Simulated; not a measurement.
# How long does CCSD(T) take for PdCu2?

PdCu2 has 3 atoms, and is taken here as neutral and with spin multiplicity 1. A run at the CCSD(T)/def2-TZVPP level (184 basis functions) took 15 s, on 4 threads of an Intel Xeon at 2.6 GHz, building on an earlier run. Every run below took under a minute.

Neighbour distances: Pd–Cu 2.44 Å, Cu–Cu 2.39 Å. Single points, computed with an electronic-structure code. Settings: no search from other starts; core potential; started from an earlier run. Each run used 4 threads of an Intel Xeon at 2.6 GHz.

| Method | Basis | Energy (hartree) | Correlation energy (hartree) | HOMO–LUMO gap (eV) | Wall time | Notes |
| --- | --- | --- | --- | --- | --- | --- |
| LDA | def2-TZVP (130 functions) | −3403.25980 | – | 1.15 | 0.85 s |  |
| PBE-D4 | def2-TZVP (130 functions) | −3408.53482 | – | 1.14 | 1.1 s |  |
| r²SCAN-D4 | def2-TZVP (130 functions) | −3408.99783 | – | 1.40 | 2.0 s |  |
| CAM-B3LYP-D4 | def2-TZVP (130 functions) | −3409.14254 | – | 5.12 | 2.7 s |  |
| HSE06-D4 | def2-TZVP (130 functions) | −3408.47675 | – | 2.38 | 2.3 s |  |
| ωB97X-V | def2-TZVP (130 functions) | −3408.60461 | – | 6.90 | 4.7 s |  |
| MP2 | def2-TZVP (130 functions) | −3406.26755 | −1.35741 | – | 2.1 s | 18 frozen orbitals |
| RPA@PBE | def2-TZVP (130 functions) | −3406.49359 | −1.70651 | – | 2.8 s | 18 frozen orbitals |
| CCSD(T) | def2-TZVPP (184 functions) | −3406.50569 | −1.59416 | – | 15 s | 18 frozen orbitals |

No ratio to PBE-D4/def2-TZVP is drawn for the higher levels, because of different settings or a start from an earlier run.

The CCSD(T)/def2-TZVPP run was launched with `dft run in.yaml --threads 4 --pin off --events-out ev --progress --plain --max-ram 3916MiB`.

Times are wall-clock times, each measured once on a host shared with other jobs, which makes it rough. The program was a development build of December 2026, and later builds may differ in speed. Results belong to these settings; their convergence is not shown here.
